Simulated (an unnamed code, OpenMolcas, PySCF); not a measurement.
# C2H6In at 14 levels of theory: results, times and hardware

C2H6In (SMILES [CH3][In][CH3]) has 9 atoms, and is taken here as neutral and with spin multiplicity 2. A run at the CCSD(T)/def2-TZVP level (148 basis functions) finished in 2.3 min in the unnamed code, on 1 thread of an AMD EPYC 9R14 (Zen 4).

Neighbour distances: In–C 2.20 Å, C–H 1.10 Å. Single points, run with the unnamed code. Settings: def2-TZVP (148 functions); unrestricted; core potential. Each one ran with 1 thread of an AMD EPYC 9R14 (Zen 4).

| Method | Energy (hartree) | Correlation energy (hartree) | Wall time | Notes |
| --- | --- | --- | --- | --- |
| BLYP | −269.85371 | – | 3.9 s |  |
| PBE | −269.82944 | – | 3.9 s |  |
| r²SCAN | −269.96465 | – | 8.4 s |  |
| HF | −268.43150 | – | 2.9 s |  |
| B3LYP | −270.02330 | – | 5.4 s |  |
| CAM-B3LYP | −269.87230 | – | 5.4 s |  |
| PBE0-D4 | −269.84774 | – | 4.8 s |  |
| B2PLYP | −269.64507 | – | 6.9 s | 6 frozen orbitals |
| MP2 | −269.05128 | −0.61977 | 5.1 s | 6 frozen orbitals |
| RPA@PBE | −269.38074 | −0.99004 | 11 s | 6 frozen orbitals |
| CCSD(T) | −269.10137 | −0.66986 | 2.3 min | 6 frozen orbitals |

No ratio to PBE is drawn for the higher levels, because of different settings or searches for a lower state. MP2 gives 93 % of the correlation energy of CCSD(T).

Another geometry was used too. Neighbour distances: In–C 2.20 Å, C–H 1.09 Å. Single points, computed with OpenMolcas 26.06. Settings: def2-SVPD (120 functions); unrestricted; core potential. Hardware for each run: 1 thread of an Intel Xeon Platinum 8259CL (Cascade Lake).

| Method | Energy (hartree) | Dipole (D) | Notes |
| --- | --- | --- | --- |
| PBE | −269.73514 | 0.35 | also forces |
| r²SCAN | −269.86872 | 0.30 |  |
| HF | −268.34182 | 0.11 | also forces |
| B3LYP | −269.92716 | 0.20 | also forces |

Neighbour distances: In–C 2.20 Å, C–H 1.09 Å. Single points, run with PySCF 2.14.0. Settings: unrestricted; density fitting; core potential. Each one ran with 2 threads of an Intel Xeon Platinum 8259CL (Cascade Lake).

| Method | Basis | Energy (hartree) | Correlation energy (hartree) | Dipole (D) | Notes |
| --- | --- | --- | --- | --- | --- |
| PBE-D4 | def2-TZVPP (196 functions) | −269.83691 | – | 0.31 |  |
| r²SCAN-D4 | def2-TZVPP (196 functions) | −269.96891 | – | 0.25 |  |
| ωB97M-V | def2-TZVPP (196 functions) | −269.83731 | – | 0.12 |  |
| B2PLYP | def2-TZVPP (196 functions) | −269.65311 | – | – | 6 frozen orbitals |
| MP2 | def2-TZVPP (196 functions) | −269.07126 | −0.63672 | – | 6 frozen orbitals |
| CCSD(T) | def2-SVP (84 functions) | −268.76260 | −0.42466 | – | 6 frozen orbitals |

The CCSD(T)/def2-TZVP run was launched with `dft run run.yaml --threads 1 --pin off --max-ram 3480MiB --events-out events.jsonl --progress --plain --runs-dir runs`.

Each time is the wall time of a single run on a host shared with other jobs, which makes it rough. The unnamed code was a development build of December 2026, and later builds may differ in speed. Unless noted, its times include a search for a lower state from other starts. Results belong to these settings; their convergence is not shown here.
